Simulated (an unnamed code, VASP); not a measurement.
# The cost of calculations on RhCu

The system is a crystal of composition RhCu. A run at the r²SCAN level (2 atoms, 11×11×11 k mesh) took 2.3 min in VASP, with 1 MPI rank on an Intel Xeon Platinum 8488C (Sapphire Rapids).

Starting cell: 2 atoms, space group F-43m, edges of 3.378 Å, angles of 60°, 13.62 Å³ per atom. Relaxation of cell and atoms, computed with the unnamed code. Settings: plane waves to 420 eV with PAW; a 6×6×6 k mesh; no spin polarisation; PBE. Result: relaxed volume 19.98 Å³/atom, no gap.

Another cell: 2 atoms, space group F-43m, edges of 3.916 Å, angles of 60°, 21.23 Å³ per atom. Single point, run with VASP 6.6.1. Settings: plane waves to 520 eV with PAW (Cu, Rh_pv); an 11×11×11 k mesh; no spin polarisation. r²SCAN took 2.3 min with 1 MPI rank on an Intel Xeon Platinum 8488C (Sapphire Rapids). Result: no gap, pressure −7.1 GPa.

The time of r²SCAN includes a first step with PBE, which took 30 s.

Each step of the r²SCAN run was launched with `mpirun -np 1 vasp_std > vasp.out`.

Each time is the wall time of a single run on a shared host, where other jobs can slow it. Results belong to these settings; their convergence is not shown here.
